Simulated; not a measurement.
How long does CCSD(T) take for InHO2?

InHO2 has 4 atoms, and is taken here with a charge of +1 and with spin multiplicity 2. A run at the CCSD(T)/def2-SVP level (59 basis functions) needed 1.9 min, on 1 thread of an AMD EPYC 7R13 (Zen 3). Every run below took under five minutes.

Neighbour distances: In–O 2.00 Å, In–H 1.69 Å. Single points, run with an electronic-structure code. Settings: def2-SVP (59 functions); unrestricted; core potential. Hardware for each run: 1 thread of an AMD EPYC 7R13 (Zen 3).

Method    Energy (hartree)  Correlation energy (hartree)  Wall time  Notes
PBE       −340.35357        –                             26 s
r²SCAN    −340.50069        –                             94 s       also forces
HF        −338.93537        –                             8.5 s
B3LYP     −340.55935        –                             37 s
PBE0      −340.33232        –                             29 s       also forces
ωB97M-V   −340.38550        –                             2.0 min    also forces
PBE-QIDH  −339.97703        –                             22 s       11 frozen orbitals
RPA@PBE   −339.45536        −0.66594                      26 s       11 frozen orbitals
CCSD(T)   −339.27164        −0.33627                      1.9 min    11 frozen orbitals; also forces

No ratio to PBE is drawn for the higher levels, because of different settings or searches for a lower state. ⟨S²⟩ of the unrestricted determinant reaches 1.78, against 0.75 for a pure spin state.

The CCSD(T) run was launched with:
    dft run in.yaml --threads 1 --pin off --events-out ev --progress --plain --max-ram 2560MiB --backend cpu

Times are wall-clock times, each measured once on a shared host, where other jobs can slow it. The times of the program are those of a development build of December 2026. Unless noted, its times include a search for a lower state from other starts. Results belong to these settings; their convergence is not shown here.
